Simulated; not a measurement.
# What r²SCAN and CCSD(T) cost for CBeSi

CBeSi (SMILES [Be][C]#[Si+]) has 3 atoms, and is taken here with a charge of +1 and with spin multiplicity 2. A run at the CCSD(T)/def2-TZVPP level (92 basis functions) took 30 s, on 1 thread of an Intel Xeon at 2.5 GHz (Skylake/Cascade Lake). Every run below took under a minute.

Neighbour distances: Si–C 1.73 Å, Be–C 1.57 Å. Single points, run with an electronic-structure code. Settings: unrestricted. Each run used 1 thread of an Intel Xeon at 2.5 GHz (Skylake/Cascade Lake).

| Method | Basis | Energy (hartree) | Correlation energy (hartree) | Wall time | Notes |
| --- | --- | --- | --- | --- | --- |
| PBE0 | def2-TZVPD (102 functions) | −341.69618 | – | 17 s | also forces |
| CCSD(T) | def2-TZVPP (92 functions) | −341.33261 | −0.29421 | 30 s | 6 frozen orbitals |

No ratio is drawn from the two times, since the runs differ in settings.

Another geometry was used too. Neighbour distances: Si–C 1.80 Å, Be–C 1.58 Å. Single point, computed with an electronic-structure code. Settings: def2-SVP (41 functions); unrestricted; no search from other starts. r²SCAN-D4 took 3.9 s on 1 thread of an Intel Xeon at 2.5 GHz (Skylake/Cascade Lake). Result: energy −341.67442 hartree.

The CCSD(T)/def2-TZVPP run was launched with `dft run input.yaml --threads 1 --pin off --max-ram 2610MiB --events-out events.jsonl --progress --plain --runs-dir runs`.

Each time is the wall time of a single run on a host shared with other jobs, which makes it rough. The times of the program are those of a development build of December 2026. Unless noted, its times include a search for a lower state from other starts. The results hold for the settings shown, and need not be converged.
